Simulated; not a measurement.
# The cost of calculations on CHClGa

CHClGa has 4 atoms, and is taken here with a charge of +1 and with spin multiplicity 1. A run at the CCSDT(Q)/cc-pVDZ level (64 basis functions) needed 3.8 min, on 1 thread of an Arm Neoverse V2.

Neighbour distances: Ga–C 2.03 Å, C–Cl 1.73 Å, C–H 1.09 Å. Single points, run with an electronic-structure code.

| Method | Basis | Energy (hartree) | Correlation energy (hartree) | Wall time | Hardware | Notes |
| --- | --- | --- | --- | --- | --- | --- |
| BLYP | cc-pVDZ (64 functions) | −2423.43159 | – | 16 s | 1 thread, Arm Neoverse V2 | unrestricted |
| PBE | cc-pVDZ (64 functions) | −2422.83869 | – | 18 s | 1 thread, Arm Neoverse V2 | unrestricted |
| r²SCAN | cc-pVDZ (64 functions) | −2423.29290 | – | 41 s | 1 thread, Arm Neoverse V2 | unrestricted |
| HF | cc-pVDZ (64 functions) | −2420.83209 | – | 8.0 s | 1 thread, Arm Neoverse V2 | unrestricted |
| B3LYP | cc-pVDZ (64 functions) | −2423.43116 | – | 19 s | 1 thread, Arm Neoverse V2 | unrestricted |
| PBE0 | cc-pVDZ (64 functions) | −2422.90975 | – | 23 s | 1 thread, Arm Neoverse V2 | unrestricted |
| ωB97M-V | cc-pVDZ (64 functions) | −2423.22142 | – | 56 s | 1 thread, Arm Neoverse V2 | unrestricted |
| B2PLYP | cc-pVDZ (64 functions) | −2422.76149 | – | 26 s | 1 thread, Arm Neoverse V2 | 20 frozen orbitals; unrestricted |
| MP2 | 6-31G (53 functions) | −2420.60183 | −0.13266 | 6.0 s | 1 thread, Arm Neoverse V2 | 20 frozen orbitals; unrestricted |
| RPA@PBE | cc-pVDZ (64 functions) | −2421.29438 | −0.50691 | 22 s | 1 thread, Arm Neoverse V2 | 20 frozen orbitals; unrestricted |
| MRCISD+Q(8,8) | cc-pVDZ (64 functions) | −2421.16340 | – | 49 s | 1 thread, Arm Neoverse V2 | frozen core |
| CCSD(T) | cc-pVDZ (64 functions) | −2421.16272 | −0.33063 | 34 s | 1 thread, Arm Neoverse V2 | 20 frozen orbitals; unrestricted |
| CCSD(T) | cc-pVTZ (121 functions) | −2421.34817 | −0.41677 | 15 s | 1 × NVIDIA H100 + 2 threads, AMD EPYC 7R13 (Zen 3) | 20 frozen orbitals; unrestricted; also forces |
| CCSDT(Q) | cc-pVDZ (64 functions) | −2421.16584 | −0.33375 | 3.8 min | 1 thread, Arm Neoverse V2 | 20 frozen orbitals; unrestricted |

No ratio to PBE/cc-pVDZ is drawn for the higher levels, because of different hardware or settings or searches for a lower state. ⟨S²⟩ of the unrestricted determinant reaches 1.03, against 0.00 for a pure spin state. CCSDT(Q)/cc-pVDZ lies 3.12 millihartree below CCSD(T)/cc-pVDZ. The T1 diagnostic reaches 0.099, so coupled cluster is less dependable here than usual.

The CCSDT(Q)/cc-pVDZ run was launched with `dft run in.yaml --threads 1 --pin off --events-out ev --progress --plain --max-ram 2393MiB`.

Each time is the wall time of a single run on a shared host, where other jobs can slow it. Other jobs may have used the GPU too. The program was a development build of December 2026, and later builds may differ in speed. Unless noted, its times include a search for a lower state from other starts. The results hold for the settings shown, and need not be converged.
